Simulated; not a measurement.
# CH4BGaSi at 2 levels of theory: results, times and hardware

CH4BGaSi has 8 atoms, and is taken here as neutral and with spin multiplicity 1. A run at the r²SCAN-D4/def2-SVP level (98 basis functions) needed 0.66 s, on 2 threads of an AMD EPYC 9R45 (Zen 5). Every run below took under ten seconds.

Neighbour distances include: Ga–Si 2.64 Å, Ga–C 2.47 Å, Si–C 1.87 Å, B–C 1.49 Å. Single points, computed with an electronic-structure code. Hardware for each run: 2 threads of an AMD EPYC 9R45 (Zen 5).

| Method | Basis | Energy (hartree) | Wall time | Notes |
| --- | --- | --- | --- | --- |
| r²SCAN-D4 | def2-SVP (98 functions) | −2279.16370 | 0.66 s | no search from other starts |
| HF | STO-3G (41 functions) | −2250.42148 | 0.36 s |  |

No ratio is drawn from the two times, since the runs differ in settings.

The r²SCAN-D4/def2-SVP run was launched with `dft run input.yaml --threads 2 --pin off --max-ram 4350MiB --events-out events.jsonl --progress --plain --runs-dir runs`.

Times are wall-clock times, each measured once on a host shared with other jobs, which makes it rough. The program was a development build of December 2026, and later builds may differ in speed. Unless noted, its times include a search for a lower state from other starts. Results belong to these settings; their convergence is not shown here.
